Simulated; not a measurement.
# What r²SCAN and CCSD(T) cost for C6H3F3

C6H3F3 (SMILES C#CC(C#C)C(F)(F)F) has 12 atoms, and is taken here as neutral and with spin multiplicity 1. A run at the CCSD(T)/def2-SVP level (141 basis functions) finished in 1.7 min, on 2 threads of an Intel Xeon at 2.5 GHz (Skylake/Cascade Lake). Every run below took under five minutes.

Neighbour distances: C–F 1.33 to 1.34 Å, C–C 1.21 to 1.54 Å, C–H 1.07 to 1.11 Å. Single points, computed with an electronic-structure code. Each one ran with 2 threads of an Intel Xeon at 2.5 GHz (Skylake/Cascade Lake).
- MP2 (def2-TZVPP, 321 functions; 9 frozen orbitals): 38 s; energy −529.01735 hartree, correlation energy −1.65834 hartree
- CCSD(T) (def2-SVP, 141 functions; 9 frozen orbitals): 1.7 min; energy −528.11780 hartree, correlation energy −1.38917 hartree

No cost ratio is given, since the runs differ in settings.

Another geometry was used too. Neighbour distances: C–F 1.34 Å, C–C 1.20 to 1.53 Å, C–H 1.05 to 1.10 Å. Single point, run with an electronic-structure code. Settings: def2-SVP (141 functions); no search from other starts. r²SCAN-D4 took 4.8 s on 2 threads of an Intel Xeon at 2.5 GHz (Skylake/Cascade Lake). Result: energy −529.16360 hartree, HOMO–LUMO gap 6.72 eV.

The CCSD(T)/def2-SVP run was launched with `dft run input.yaml --threads 2 --pin off --max-ram 5220MiB --events-out events.jsonl --progress --plain --runs-dir runs`.

Times are wall-clock times, each measured once on a shared host, where other jobs can slow it. The times of the program are those of a development build of December 2026. Unless noted, its times include a search for a lower state from other starts. Results belong to these settings; their convergence is not shown here.
